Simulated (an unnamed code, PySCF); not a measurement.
# How long does CCSD(T) take for C6H6OP2?

C6H6OP2 (SMILES Cc1cpcc(C=O)p1) has 15 atoms, and is taken here as neutral and with spin multiplicity 1. A run at the CCSD(T)/def2-SVP level (164 basis functions) took 90 s in the unnamed code, on 2 threads of an Intel Xeon at 2.7 GHz.

Neighbour distances: C–P 1.74 to 1.77 Å, C–O 1.22 Å, C–C 1.40 to 1.52 Å, C–H 1.11 to 1.13 Å. Single points, run with the unnamed code. Hardware for each run: 2 threads of an Intel Xeon at 2.7 GHz.
- MP2 (def2-TZVPP, 385 functions; 17 frozen orbitals): 35 s; energy −988.60609 hartree, correlation energy −1.48208 hartree
- CCSD(T) (def2-SVP, 164 functions; 17 frozen orbitals): 90 s; energy −987.86134 hartree, correlation energy −1.31595 hartree

No ratio is drawn from the two times, since the runs differ in settings.

Another geometry was used too. Neighbour distances: C–P 1.73 to 1.75 Å, C–O 1.20 Å, C–C 1.37 to 1.51 Å, C–H 1.09 to 1.11 Å. NMR calculation with field gradients and a triplet excitation, computed with PySCF 2.14.0 (with in-house routines). Settings: pcSseg-1 (197 functions); density fitting; PBE0. Result: mean C shielding 33.3 ppm, mean H shielding 24.99 ppm, HOMO–LUMO gap 4.50 eV.

Another geometry was used too. Neighbour distances: C–P 1.73 to 1.76 Å, C–O 1.21 Å, C–C 1.37 to 1.50 Å, C–H 1.09 to 1.11 Å. Single point, computed with the unnamed code. Settings: def2-SVP (164 functions); no search from other starts. r²SCAN-D4 took 4.2 s on 2 threads of an Intel Xeon at 2.7 GHz. Result: energy −989.48391 hartree.

The CCSD(T)/def2-SVP run was launched with `dft run input.yaml --threads 2 --pin off --max-ram 5220MiB --events-out events.jsonl --progress --plain --runs-dir runs`.

Times are wall-clock times, each measured once on a shared host, where other jobs can slow it. The unnamed code was a development build of December 2026, and later builds may differ in speed. Unless noted, its times include a search for a lower state from other starts. The results hold for the settings shown, and need not be converged.
